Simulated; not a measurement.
# Timings for Hg2In2IBr3: PBE and r²SCAN

The system is a crystal of composition Hg2In2IBr3. A run at the r²SCAN level (8 atoms, 6×6×6 k mesh) needed 69 s, on 1 thread of an Intel Xeon 6975P-C (Granite Rapids).

Cell: 8 atoms, space group R-3m, edges of 9.446 Å, angles of 54.9°, 65.72 Å³ per atom. Single points, computed with an electronic-structure code. Settings: a 6×6×6 k mesh; no spin polarisation. Each run used 1 thread of an Intel Xeon 6975P-C (Granite Rapids).

| Method | Basis | Gap (eV) | Pressure (GPa) | Largest force (eV/Å) | Wall time | Notes |
| --- | --- | --- | --- | --- | --- | --- |
| PBE | PAW, 420 eV | none | – | – | 3.0 min | started from an earlier run; also bands on a path |
| r²SCAN | PAW, 500 eV | 0.35 | −0.4 | 0.048 | 69 s | also forces and stress |

No ratio is drawn from the two times, since the runs differ in settings.

The r²SCAN run was launched with `dft run input.yaml --threads 1 --pin off --max-ram 2560MiB --backend cpu --events-out ev --progress --plain --runs-dir out`.

Times are wall-clock times, each measured once on a shared host, where other jobs can slow it. The times of the program are those of a development build of December 2026. Gaps are read on the k mesh, which can miss the band edges. The results hold for the settings shown, and need not be converged.
